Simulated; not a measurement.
How long does r²SCAN take for NaSiH2SF?

NaSiH2SF (SMILES F[SiH]=[S+][NaH-]) has 6 atoms, and is taken here as neutral and with spin multiplicity 1. A run at the r²SCAN-D4/def2-SVP level (75 basis functions) needed 5.7 s, on 1 thread of an Arm Neoverse V1.

Neighbour distances include: Si–S 1.97 Å, Na–S 2.99 Å, Si–F 1.60 Å, Si–H 1.44 Å. Single points, computed with an electronic-structure code. Each one ran with 1 thread of an Arm Neoverse V1.

Method     Basis                    Energy (hartree)  Wall time  Notes
r²SCAN-D4  def2-SVP (75 functions)  −950.55314        5.7 s      no search from other starts
HF         STO-3G (34 functions)    −937.69352        0.18 s

No cost ratio is given, since the runs differ in settings.

The r²SCAN-D4/def2-SVP run was launched with:
    dft run input.yaml --threads 1 --pin off --max-ram 2610MiB --events-out events.jsonl --progress --plain --runs-dir runs

Times are wall-clock times, each measured once on a shared host, where other jobs can slow it. The program was a development build of December 2026, and later builds may differ in speed. Unless noted, its times include a search for a lower state from other starts. The results hold for the settings shown, and need not be converged.
